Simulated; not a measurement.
What MP2 and CCSD(T) cost for C6H3ClHf

C6H3ClHf has 11 atoms, and is taken here as neutral and with spin multiplicity 3, which need not be its ground state. A run at the CCSD(T)/def2-SVP level (149 basis functions) needed 7.2 min, on 2 threads of an Arm Neoverse V1. Every run below took under ten minutes.

Neighbour distances: Hf–C 2.17 to 2.19 Å, C–Cl 1.74 Å, C–C 1.23 to 1.32 Å, C–H 1.08 to 1.10 Å. Single points, computed with an electronic-structure code. Settings: unrestricted; core potential. Hardware for each run: 2 threads of an Arm Neoverse V1.

Method   Basis                       Energy (hartree)  Correlation energy (hartree)  Wall time  Notes
MP2      def2-TZVPP (326 functions)  −737.18411        −1.33010                      3.3 min    11 frozen orbitals
CCSD(T)  def2-SVP (149 functions)    −736.55550        −1.14129                      7.2 min    11 frozen orbitals

No ratio is drawn from the two times, since the runs differ in settings. ⟨S²⟩ of the unrestricted determinant reaches 2.28, against 2.00 for a pure spin state.

The CCSD(T)/def2-SVP run was launched with:
    dft run input.yaml --threads 2 --pin off --max-ram 6090MiB --events-out events.jsonl --progress --plain --runs-dir runs

Times are wall-clock times, each measured once on a shared host, where other jobs can slow it. The program was a development build of December 2026, and later builds may differ in speed. Unless noted, its times include a search for a lower state from other starts. The results hold for the settings shown, and need not be converged.
